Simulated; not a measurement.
# What HF and r²SCAN cost for Ga2BSiH2F

Ga2BSiH2F has 7 atoms, and is taken here as neutral and with spin multiplicity 1. A run at the r²SCAN-D4/def2-SVP level (120 basis functions) finished in 2.3 s, on 2 threads of an Intel Xeon Platinum 8259CL (Cascade Lake). Every run below took under ten seconds.

Neighbour distances: Ga–Si 2.71 to 2.72 Å, Ga–F 2.22 Å, B–Si 1.90 Å, B–H 1.18 to 1.20 Å. Single points, computed with an electronic-structure code. Hardware for each run: 2 threads of an Intel Xeon Platinum 8259CL (Cascade Lake).

| Method | Basis | Energy (hartree) | HOMO–LUMO gap (eV) | Wall time | Notes |
| --- | --- | --- | --- | --- | --- |
| r²SCAN-D4 | def2-SVP (120 functions) | −4264.29589 | 1.48 | 2.3 s | no search from other starts |
| HF | STO-3G (57 functions) | −4210.72919 | – | 9.0 s |  |

No cost ratio is given, since the runs differ in settings.

The r²SCAN-D4/def2-SVP run was launched with `dft run input.yaml --threads 2 --pin off --max-ram 4350MiB --events-out events.jsonl --progress --plain --runs-dir runs`.

Times are wall-clock times, each measured once on a host shared with other jobs, which makes it rough. The times of the program are those of a development build of December 2026. Unless noted, its times include a search for a lower state from other starts. Results belong to these settings; their convergence is not shown here.
